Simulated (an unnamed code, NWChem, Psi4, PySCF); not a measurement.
# The cost of calculations on KBr

KBr (SMILES [K][Br]) has 2 atoms, and is taken here as neutral and with spin multiplicity 3, which need not be its ground state. A run at the CCSD(T)/def2-TZVPP level (81 basis functions) took 24 s in the unnamed code, on 1 thread of an Arm Neoverse V1.

Neighbour distances: K–Br 2.85 Å. Single points, computed with the unnamed code. Settings: unrestricted.

| Method | Basis | Energy (hartree) | Correlation energy (hartree) | Wall time | Hardware | Notes |
| --- | --- | --- | --- | --- | --- | --- |
| PBE | def2-TZVPP (81 functions) | −3173.39814 | – | 24 s | 1 thread, Arm Neoverse V1 |  |
| SVWN5 | def2-TZVPP (81 functions) | −3168.72163 | – | 14 s | 1 thread, Arm Neoverse V1 |  |
| r²SCAN | def2-TZVPP (81 functions) | −3173.94933 | – | 78 s | 1 thread, Arm Neoverse V1 |  |
| HF | def2-TZVPP (81 functions) | −3171.53054 | – | 7.8 s | 1 thread, Arm Neoverse V1 |  |
| HSE06 | def2-TZVPP (81 functions) | −3173.53319 | – | 22 s | 1 thread, Arm Neoverse V1 |  |
| PBE0 | def2-TZVPP (81 functions) | −3173.53681 | – | 21 s | 1 thread, Arm Neoverse V1 |  |
| ωB97M-V | def2-TZVPP (81 functions) | −3173.83267 | – | 3.1 min | 1 thread, Arm Neoverse V1 |  |
| B2PLYP | def2-TZVPP (81 functions) | −3173.47370 | – | 30 s | 1 thread, Arm Neoverse V1 | 14 frozen orbitals |
| MP2 | def2-TZVPP (81 functions) | −3171.94075 | −0.41022 | 9.6 s | 1 thread, Arm Neoverse V1 | 14 frozen orbitals |
| RPA@PBE | def2-TZVPP (81 functions) | −3172.15937 | −0.64790 | 41 s | 1 thread, Arm Neoverse V1 | 14 frozen orbitals |
| CCSD(T) | def2-TZVPP (81 functions) | −3171.97246 | −0.44192 | 24 s | 1 thread, Arm Neoverse V1 | 14 frozen orbitals |
| CCSDT | STO-3G (31 functions) | −3137.71982 | −0.01621 | 3.3 s | 1 thread, Arm Neoverse V2 | 14 frozen orbitals |
| CCSDT(Q) | STO-3G (31 functions) | −3137.71979 | −0.01618 | 7.8 s | 1 thread, Arm Neoverse V2 | 14 frozen orbitals |
| full CI | STO-3G (31 functions) | −3137.71979 | – | 7.2 s | 1 thread, Arm Neoverse V2 | 14 frozen orbitals |

No ratio to PBE/def2-TZVPP is drawn for the higher levels, because of different hardware or settings or searches for a lower state. MP2/def2-TZVPP gives 93 % of the correlation energy of CCSD(T)/def2-TZVPP.

The geometry is the same as above. Single points, computed with Psi4 1.11. Settings: def2-TZVPP (81 functions); unrestricted.

| Method | Energy (hartree) | Correlation energy (hartree) | Dipole (D) | Hardware | Notes |
| --- | --- | --- | --- | --- | --- |
| revPBE | −3173.68142 | – | 2.43 | 1 thread, Intel Xeon Platinum 8259CL (Cascade Lake) | also forces |
| r²SCAN | −3173.94946 | – | 2.56 | 1 thread, Intel Xeon Platinum 8259CL (Cascade Lake) |  |
| HF | −3171.53054 | – | 3.36 | 1 thread, Intel Xeon 6975P-C (Granite Rapids) | also forces |
| PBE0 | −3173.53681 | – | 2.49 | 1 thread, Intel Xeon Platinum 8259CL (Cascade Lake) |  |
| DSD-PBEP86 | −3172.79819 | – | – | 1 thread, Intel Xeon Platinum 8259CL (Cascade Lake) | 14 frozen orbitals; density fitting for correlation |
| MP2 | −3171.94075 | −0.41022 | – | 1 thread, Intel Xeon 6975P-C (Granite Rapids) | 14 frozen orbitals |
| MP3 | −3171.96008 | −0.42954 | – | 1 thread, Intel Xeon Platinum 8259CL (Cascade Lake) | 14 frozen orbitals |
| CCSD | −3171.96303 | −0.43250 | – | 1 thread, Intel Xeon 6975P-C (Granite Rapids) | 14 frozen orbitals |

MP2 gives 95 % of the correlation energy of CCSD.

The geometry is the same as above. Single points, computed with PySCF 2.14.0. Settings: unrestricted. Each run used 1 thread of an Arm Neoverse V1.

| Method | Basis | Energy (hartree) | Correlation energy (hartree) | Dipole (D) | Notes |
| --- | --- | --- | --- | --- | --- |
| PBE | def2-TZVPP (81 functions) | −3173.39814 | – | 2.17 |  |
| r²SCAN | STO-6G (31 functions) | −3158.97496 | – | 2.74 |  |
| B3LYP | STO-6G (31 functions) | −3158.88387 | – | 2.70 |  |
| B2PLYP | STO-6G (31 functions) | −3158.37094 | – | – | 14 frozen orbitals |
| MP2 | STO-6G (31 functions) | −3156.81599 | −0.01411 | – | 14 frozen orbitals |
| CISD | STO-6G (31 functions) | −3156.81805 | −0.01617 | – | 14 frozen orbitals |
| CCSD(T) | STO-6G (31 functions) | −3156.81856 | −0.01668 | – | 14 frozen orbitals |
| CCSDT | STO-6G (31 functions) | −3156.81860 | −0.01672 | – | 14 frozen orbitals |

The geometry is the same as above. Single points, computed with NWChem 7.3.0. Settings: def2-TZVPP (81 functions); unrestricted.

| Method | Energy (hartree) | Correlation energy (hartree) | Dipole (D) | Hardware | Notes |
| --- | --- | --- | --- | --- | --- |
| PBE | −3173.39814 | – | 2.16 | 1 thread, Intel Xeon Platinum 8488C (Sapphire Rapids) |  |
| r²SCAN | −3173.94933 | – | 2.56 | 1 thread, Intel Xeon Platinum 8488C (Sapphire Rapids) |  |
| HF | −3171.53054 | – | 3.36 | 1 thread, Intel Xeon Platinum 8259CL (Cascade Lake) |  |
| B3LYP | −3174.05005 | – | 2.21 | 1 thread, Intel Xeon Platinum 8488C (Sapphire Rapids) |  |
| B2PLYP | −3173.47370 | – | – | 1 thread, Intel Xeon Platinum 8259CL (Cascade Lake) | 14 frozen orbitals |
| MP2 | −3171.94075 | −0.41022 | – | 1 thread, Intel Xeon Platinum 8259CL (Cascade Lake) | 14 frozen orbitals |
| MP3 | −3171.96008 | −0.42954 | – | 1 thread, Intel Xeon Platinum 8259CL (Cascade Lake) | 14 frozen orbitals |
| CCSD | −3171.96303 | −0.43250 | – | 1 thread, Intel Xeon Platinum 8259CL (Cascade Lake) | 14 frozen orbitals |

MP2 gives 95 % of the correlation energy of CCSD.

The CCSD(T)/def2-TZVPP run was launched with `dft run run.yaml --threads 1 --pin off --max-ram 3480MiB --events-out events.jsonl --progress --plain --runs-dir runs`.

Each time is the wall time of a single run on a shared host, where other jobs can slow it. The unnamed code was a development build of December 2026, and later builds may differ in speed. Unless noted, its times include a search for a lower state from other starts. Results belong to these settings; their convergence is not shown here.
